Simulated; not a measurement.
# The cost of calculations on CH3IMg

CH3IMg has 6 atoms, and is taken here as neutral and with spin multiplicity 1. A geometry optimisation at the PBE0-D4/def2-TZVP level (131 basis functions) took 2.5 min, on 2 threads of an Arm Neoverse N1.

Neighbour distances at the start: Mg–I 2.85 Å, Mg–C 2.03 Å, I–H 1.74 Å, C–H 1.12 Å. Geometry optimisation, run with an electronic-structure code. Settings: def2-TZVP (131 functions); core potential. PBE0-D4 took 2.5 min on 2 threads of an Arm Neoverse N1. Result: energy −537.63818 hartree, dipole 1.94 D.

Neighbour distances at the start: Mg–I 2.56 Å, Mg–C 2.07 Å, I–H 1.70 Å, C–H 1.09 Å. Geometry optimisation, run with an electronic-structure code. Settings: def2-SVP (73 functions); core potential. PBE-D4 took 33 s on 2 threads of an Arm Neoverse N1. Result: energy −537.27651 hartree, dipole 2.94 D.

The PBE0-D4/def2-TZVP run was launched with `dft run in.yaml --threads 2 --pin off --events-out ev --progress --plain --max-ram 4352MiB`.

Each time is the wall time of a single run on a shared host, where other jobs can slow it. The program was a development build of December 2026, and later builds may differ in speed. Unless noted, its times include a search for a lower state from other starts. Results belong to these settings; their convergence is not shown here.
